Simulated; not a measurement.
# How long does r²SCAN take for CuSiHOF2?

CuSiHOF2 has 6 atoms, and is taken here as neutral and with spin multiplicity 1. A run at the r²SCAN-D4/def2-SVP level (96 basis functions) finished in 4.5 s, on 1 thread of an Arm Neoverse V1. Every run below took under ten seconds.

Neighbour distances: Cu–Si 2.29 Å, Cu–F 1.68 Å, Si–O 1.50 Å, Si–H 1.46 Å. Single points, computed with an electronic-structure code. Each run used 1 thread of an Arm Neoverse V1.

| Method | Basis | Energy (hartree) | Wall time | Notes |
| --- | --- | --- | --- | --- |
| r²SCAN-D4 | def2-SVP (96 functions) | −2204.83630 | 4.5 s | no search from other starts |
| HF | STO-3G (43 functions) | −2176.27850 | 3.0 s |  |

No cost ratio is given, since the runs differ in settings.

The r²SCAN-D4/def2-SVP run was launched with `dft run input.yaml --threads 1 --pin off --max-ram 2610MiB --events-out events.jsonl --progress --plain --runs-dir runs`.

Each time is the wall time of a single run on a shared host, where other jobs can slow it. The times of the program are those of a development build of December 2026. Unless noted, its times include a search for a lower state from other starts. Results belong to these settings; their convergence is not shown here.
